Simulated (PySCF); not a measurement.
# SmN2O4 at 4 levels of theory: results, times and hardware

SmN2O4 has 7 atoms, and is taken here as neutral and with spin multiplicity 1. A run at the TPSSh level (115 basis functions) took 9.5 s in PySCF, on 2 threads of an Arm Neoverse V1, building on an earlier run.

Neighbour distances: Sm–O 2.51 Å, Sm–N 2.96 Å, N–O 1.25 Å. Single points with forces, computed with PySCF 2.14.0. Settings: Sm lcecp-0-SVP with ECP52, O def2-SVP, N def2-SVP (115 functions); density fitting; 6 f electrons in the core, outside the multiplicity; started from an earlier run. Hardware for each run: 2 threads of an Arm Neoverse V1.

| Method | Energy (hartree) | HOMO–LUMO gap (eV) | Wall time |
| --- | --- | --- | --- |
| BP86 | −438.98571 | 2.55 | 7.3 s |
| M06-L | −438.86911 | 2.96 | 10 s |
| HF | −436.43369 | 11.42 | 3.7 s |
| TPSSh | −438.90622 | 3.84 | 9.5 s |

No ratio to BP86 is drawn for M06-L or TPSSh, because of a start from an earlier run.

The TPSSh run was launched with `OMP_NUM_THREADS=2 python run.py`.

Times are wall-clock times, each measured once on a shared host, where other jobs can slow it. The results hold for the settings shown, and need not be converged.
